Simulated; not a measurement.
# C4H4BrN3: results and run times by method

C4H4BrN3 (SMILES Cc1ncnc(Br)n1) has 12 atoms, and is taken here as neutral and with spin multiplicity 3, which need not be its ground state. A run at the PBE0/def2-SVPD level (213 basis functions) took 43 s, on 4 threads of an Arm Neoverse V1. Every run below took under a minute.

Neighbour distances: C–Br 1.88 Å, C–N 1.32 to 1.34 Å, C–C 1.49 Å, C–H 1.10 Å. Single point, run with an electronic-structure code. Settings: def2-SVPD (213 functions); unrestricted. PBE0 took 43 s on 4 threads of an Arm Neoverse V1. Result: energy −2891.90614 hartree.

Another geometry was used too. Neighbour distances: C–Br 1.88 Å, C–N 1.31 to 1.33 Å, C–C 1.48 Å, C–H 1.08 to 1.09 Å. Single point, computed with an electronic-structure code. Settings: def2-SVP (150 functions); unrestricted; no search from other starts. r²SCAN-D4 took 7.5 s on 4 threads of an Arm Neoverse V1. Result: energy −2892.37193 hartree.

The PBE0/def2-SVPD run was launched with `dft run input.yaml --threads 4 --pin off --max-ram 7830MiB --events-out events.jsonl --progress --plain --runs-dir runs`.

Times are wall-clock times, each measured once on a host shared with other jobs, which makes it rough. The times of the program are those of a development build of December 2026. Unless noted, its times include a search for a lower state from other starts. The results hold for the settings shown, and need not be converged.
